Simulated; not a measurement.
# The cost of calculations on C2H9GeN

C2H9GeN (SMILES [CH3][Ge-]([CH3])[NH3+]) has 13 atoms, and is taken here as neutral and with spin multiplicity 1. A run at the r²SCAN-D4/def2-SVP level (119 basis functions) finished in 1.9 s, on 2 threads of an Arm Neoverse V2. Every run below took under ten seconds.

Neighbour distances: Ge–N 2.31 Å, Ge–C 2.04 Å, N–H 1.01 Å, C–H 1.09 Å. Single points, computed with an electronic-structure code. Each run used 2 threads of an Arm Neoverse V2.

| Method | Basis | Energy (hartree) | Wall time | Notes |
| --- | --- | --- | --- | --- |
| r²SCAN-D4 | def2-SVP (119 functions) | −2212.92268 | 1.9 s | no search from other starts |
| HF | STO-3G (42 functions) | −2185.51542 | 0.18 s |  |

No ratio is drawn from the two times, since the runs differ in settings.

The r²SCAN-D4/def2-SVP run was launched with `dft run input.yaml --threads 2 --pin off --max-ram 4350MiB --events-out events.jsonl --progress --plain --runs-dir runs`.

Times are wall-clock times, each measured once on a host shared with other jobs, which makes it rough. The times of the program are those of a development build of December 2026. Unless noted, its times include a search for a lower state from other starts. Results belong to these settings; their convergence is not shown here.
